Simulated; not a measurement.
# Timings for MoNH3S2O: r²SCAN, CCSD(T) and more

MoNH3S2O has 8 atoms, and is taken here as neutral and with spin multiplicity 1. A run at the CCSD(T)/def2-SVP level (110 basis functions) took 14 s, on 2 threads of an Intel Xeon Platinum 8488C (Sapphire Rapids).

Neighbour distances include: Mo–S 2.11 to 2.34 Å, Mo–O 1.87 Å, Mo–N 1.71 Å, S–H 1.35 Å. Single points, run with an electronic-structure code. Settings: core potential. Hardware for each run: 2 threads of an Intel Xeon Platinum 8488C (Sapphire Rapids).

| Method | Basis | Energy (hartree) | Correlation energy (hartree) | Wall time | Notes |
| --- | --- | --- | --- | --- | --- |
| MP2 | def2-TZVPP (244 functions) | −995.22818 | −1.43801 | 6.9 s | 12 frozen orbitals |
| CCSD(T) | def2-SVP (110 functions) | −994.42214 | −1.10409 | 14 s | 12 frozen orbitals |

No ratio is drawn from the two times, since the runs differ in settings.

Another geometry was used too. Neighbour distances include: Mo–S 2.16 to 2.35 Å, Mo–O 1.76 Å, Mo–N 1.73 Å, S–H 1.33 Å. Single point, run with an electronic-structure code. Settings: def2-SVP (110 functions); no search from other starts; core potential. r²SCAN-D4 took 1.8 s on 2 threads of an Intel Xeon Platinum 8488C (Sapphire Rapids). Result: energy −996.06660 hartree, HOMO–LUMO gap 2.78 eV.

The CCSD(T)/def2-SVP run was launched with `dft run input.yaml --threads 2 --pin off --max-ram 5220MiB --events-out events.jsonl --progress --plain --runs-dir runs`.

Each time is the wall time of a single run on a host shared with other jobs, which makes it rough. The times of the program are those of a development build of December 2026. Unless noted, its times include a search for a lower state from other starts. Results belong to these settings; their convergence is not shown here.
